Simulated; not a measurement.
# How long does r²SCAN take for CH5FGe2?

CH5FGe2 (SMILES [F][GeH2][CH2][GeH]) has 9 atoms, and is taken here as neutral and with spin multiplicity 1. A run at the r²SCAN-D4/def2-SVP level (117 basis functions) finished in 4.5 s, on 2 threads of an Arm Neoverse N1. Every run below took under ten seconds.

Neighbour distances: Ge–F 1.77 Å, Ge–C 1.97 to 2.02 Å, Ge–H 1.50 to 1.62 Å, C–H 1.09 Å. Single points, run with an electronic-structure code. Each one ran with 2 threads of an Arm Neoverse N1.

| Method | Basis | Energy (hartree) | Wall time | Notes |
| --- | --- | --- | --- | --- |
| r²SCAN-D4 | def2-SVP (117 functions) | −4294.23877 | 4.5 s | no search from other starts |
| HF | STO-3G (51 functions) | −4241.82137 | 0.61 s |  |

No ratio is drawn from the two times, since the runs differ in settings.

The r²SCAN-D4/def2-SVP run was launched with `dft run input.yaml --threads 2 --pin off --max-ram 4350MiB --events-out events.jsonl --progress --plain --runs-dir runs`.

Each time is the wall time of a single run on a shared host, where other jobs can slow it. The times of the program are those of a development build of December 2026. Unless noted, its times include a search for a lower state from other starts. The results hold for the settings shown, and need not be converged.
